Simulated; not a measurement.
# What PBE and CCSD(T) cost for C3H7In

C3H7In has 11 atoms, and is taken here as neutral and with spin multiplicity 1. A run at the CCSD(T)/def2-TZVPP level (241 basis functions) took 2.7 min, on 4 threads of an Arm Neoverse V1. Every run below took under five minutes.

Neighbour distances: C–C 1.34 to 1.49 Å, In–H 1.85 Å, C–H 1.08 to 1.09 Å. No bond of normal length joins C3H6 and InH, which come within 2.69 Å. Single points, computed with an electronic-structure code. Settings: core potential. Each one ran with 4 threads of an Arm Neoverse V1.

| Method | Basis | Energy (hartree) | Correlation energy (hartree) | HOMO–LUMO gap (eV) | Dipole (D) | Wall time | Notes |
| --- | --- | --- | --- | --- | --- | --- | --- |
| PBE-D4 | def2-TZVPP (241 functions) | −308.51335 | – | 2.41 | 1.40 | 2.6 s | also forces |
| r²SCAN-D4 | def2-TZVPP (241 functions) | −308.66623 | – | 2.79 | 1.57 | 5.0 s | also forces |
| B3LYP-D4 | def2-TZVPP (241 functions) | −308.77020 | – | 3.60 | 1.53 | 4.5 s | also forces |
| PBE0-D4 | def2-TZVPP (241 functions) | −308.52771 | – | 3.95 | – | 2.9 s |  |
| ωB97X-V | def2-TZVPP (241 functions) | −308.61032 | – | 7.68 | – | 8.0 s |  |
| B2PLYP | def2-TZVPP (241 functions) | −308.34309 | – | – | – | 6.0 s | 7 frozen orbitals |
| MP2 | def2-QZVPP (463 functions) | −307.91977 | −1.01792 | – | – | 23 s | 7 frozen orbitals |
| CCSD(T) | def2-TZVPP (241 functions) | −307.75666 | −0.86139 | – | – | 2.7 min | 7 frozen orbitals |

With matching settings and hardware, r²SCAN-D4/def2-TZVPP took about 1.9 times as long as PBE-D4/def2-TZVPP, and B3LYP-D4/def2-TZVPP about 1.7 times. No ratio to PBE-D4/def2-TZVPP is drawn for the other higher levels, since the runs differ in settings.

The CCSD(T)/def2-TZVPP run was launched with `dft run in.yaml --threads 4 --pin off --events-out ev --progress --plain --max-ram 10444MiB`.

Each time is the wall time of a single run on a shared host, where other jobs can slow it. The times of the program are those of a development build of December 2026. Unless noted, its times include a search for a lower state from other starts. Results belong to these settings; their convergence is not shown here.
